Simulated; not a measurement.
# How long does CCSD(T) take for Mg5H6?

Mg5H6 has 11 atoms, and is taken here as neutral and with spin multiplicity 1. A run at the CCSD(T)/def2-TZVP level (196 basis functions) finished in 3.9 min, on 4 threads of an Arm Neoverse V2, building on an earlier run. Every run below took under five minutes.

Neighbour distances: Mg–Mg 2.76 to 3.40 Å, Mg–H 1.71 to 2.14 Å. Single points, computed with an electronic-structure code. Settings: def2-TZVP (196 functions); no search from other starts; started from an earlier run. Each one ran with 4 threads of an Arm Neoverse V2.

| Method | Energy (hartree) | Correlation energy (hartree) | HOMO–LUMO gap (eV) | Dipole (D) | Wall time | Notes |
| --- | --- | --- | --- | --- | --- | --- |
| PBE-D4 | −1003.33168 | – | 1.67 | 1.09 | 2.6 s | also forces |
| revPBE-D4 | −1003.76655 | – | 1.69 | – | 2.8 s |  |
| r²SCAN-D4 | −1003.82066 | – | 1.90 | – | 5.5 s |  |
| BHLYP-D4 | −1003.95812 | – | 3.97 | – | 4.8 s |  |
| PBE0-D4 | −1003.43100 | – | 2.86 | – | 3.1 s |  |
| ωB97X-V | −1003.77506 | – | 6.06 | – | 12 s |  |
| RPA@PBE | −1003.14499 | −1.72424 | – | – | 5.0 s | 5 frozen orbitals |
| CCSD(T) | −1002.61673 | −1.14424 | – | – | 3.9 min | 5 frozen orbitals |

No ratio to PBE-D4 is drawn for the higher levels, since the runs differ in settings.

The CCSD(T) run was launched with `dft run in.yaml --threads 4 --pin off --events-out ev --progress --plain --max-ram 4787MiB`.

Each time is the wall time of a single run on a host shared with other jobs, which makes it rough. The program was a development build of December 2026, and later builds may differ in speed. The results hold for the settings shown, and need not be converged.
